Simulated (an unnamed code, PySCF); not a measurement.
# How long does PBE0 take for Si2NH7S?

Si2NH7S (SMILES [SiH3]N([SiH3])S) has 11 atoms, and is taken here as neutral and with spin multiplicity 1. An NMR calculation at the PBE0/pcSseg-2 level (263 basis functions) finished in 30 s in PySCF, on 1 thread of an Arm Neoverse V2.

Neighbour distances: N–S 1.72 Å, Si–N 1.74 Å, S–H 1.35 Å, Si–H 1.46 Å. Single points, run with the unnamed code. Hardware for each run: 2 threads of an Intel Xeon Platinum 8488C (Sapphire Rapids).
- r²SCAN-D4 (def2-SVP, 103 functions; no search from other starts): energy −1035.67426 hartree, HOMO–LUMO gap 5.10 eV
- HF (STO-3G, 39 functions): energy −1022.20568 hartree

Another geometry was used too. Neighbour distances: N–S 1.72 Å, Si–N 1.76 Å, S–H 1.36 Å, Si–H 1.49 to 1.50 Å. NMR calculation with field gradients and fields on a grid, computed with PySCF 2.14.0 (with in-house routines). Settings: pcSseg-2 (263 functions); density fitting. PBE0 took 30 s on 1 thread of an Arm Neoverse V2. Result: mean H shielding 26.40 ppm, HOMO–LUMO gap 6.48 eV.

The r²SCAN-D4/def2-SVP run was launched with `dft run input.yaml --threads 2 --pin off --max-ram 4350MiB --events-out events.jsonl --progress --plain --runs-dir runs`.

Times are wall-clock times, each measured once on a host shared with other jobs, which makes it rough. The unnamed code was a development build of December 2026. The results hold for the settings shown, and need not be converged.
